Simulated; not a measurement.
# GeSiHCl: results and run times by method

GeSiHCl has 4 atoms, and is taken here with a charge of +1 and with spin multiplicity 2. A run at the RPA@PBE/cc-pVDZ level (68 basis functions) took 17 s, on 1 thread of an AMD EPYC 7R13 (Zen 3). Every run below took under a minute.

Neighbour distances: Ge–Si 2.37 Å, Si–Cl 2.07 Å, Ge–H 1.59 Å. Single points, computed with an electronic-structure code. Settings: cc-pVDZ (68 functions); unrestricted. Each run used 1 thread of an AMD EPYC 7R13 (Zen 3).

| Method | Energy (hartree) | Correlation energy (hartree) | Wall time | Notes |
| --- | --- | --- | --- | --- |
| LDA | −2821.12802 | – | 4.4 s |  |
| PBE | −2826.29618 | – | 9.5 s |  |
| r²SCAN | −2826.86642 | – | 17 s | also forces |
| HF | −2824.05365 | – | 14 s |  |
| B3LYP | −2827.01832 | – | 17 s |  |
| PBE0 | −2826.40171 | – | 18 s | also forces |
| ωB97M-V | −2826.78386 | – | 44 s | also forces |
| B2PLYP | −2826.24918 | – | 16 s | 24 frozen orbitals |
| RPA@PBE | −2824.50589 | −0.51237 | 17 s | 24 frozen orbitals |

No ratio to PBE is drawn for the higher levels, because of different settings or searches for a lower state.

The RPA@PBE run was launched with `dft run in.yaml --threads 1 --pin off --events-out ev --progress --plain --max-ram 4096MiB --backend cpu`.

Each time is the wall time of a single run on a shared host, where other jobs can slow it. The program was a development build of December 2026, and later builds may differ in speed. Unless noted, its times include a search for a lower state from other starts. Results belong to these settings; their convergence is not shown here.
